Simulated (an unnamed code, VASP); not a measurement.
# Cs3ScF6 at 2 levels of theory: results, times and hardware

The system is a crystal of composition Cs3ScF6. A relaxation of cell and atoms at the r²SCAN+rVV10 level (10 atoms, 4×4×4 k mesh) took 1.7 min in the unnamed code, on 4 threads of an Intel Xeon at 2.5 GHz (Skylake/Cascade Lake).

Starting cell: 10 atoms, space group Fm-3m, edges of 6.768 Å, angles of 60°, 21.92 Å³ per atom. Relaxation of cell and atoms, run with the unnamed code. Settings: plane waves to 500 eV with PAW; a 4×4×4 k mesh; no spin polarisation. r²SCAN+rVV10 took 1.7 min on 4 threads of an Intel Xeon at 2.5 GHz (Skylake/Cascade Lake). Result: relaxed volume 21.78 Å³/atom, gap 7.17 eV.

The cell is the same as at the start above. Single point with forces, stress and fields on a grid, computed with VASP 6.6.1. Settings: plane waves to 600 eV with PAW (Cs_sv, F, Sc_sv); a 4×4×4 k mesh; no spin polarisation; PBEsol. Result: gap 6.30 eV, pressure 0.1 GPa, largest force 0.073 eV/Å.

The r²SCAN+rVV10 run was launched with `dft run input.yaml --threads 4 --pin off --max-ram 4608MiB --backend cpu --events-out ev --progress --plain --runs-dir out`.

Times are wall-clock times, each measured once on a shared host, where other jobs can slow it. The times of the unnamed code are those of a development build of December 2026. Gaps are read on the k mesh, which can miss the band edges. Results belong to these settings; their convergence is not shown here.
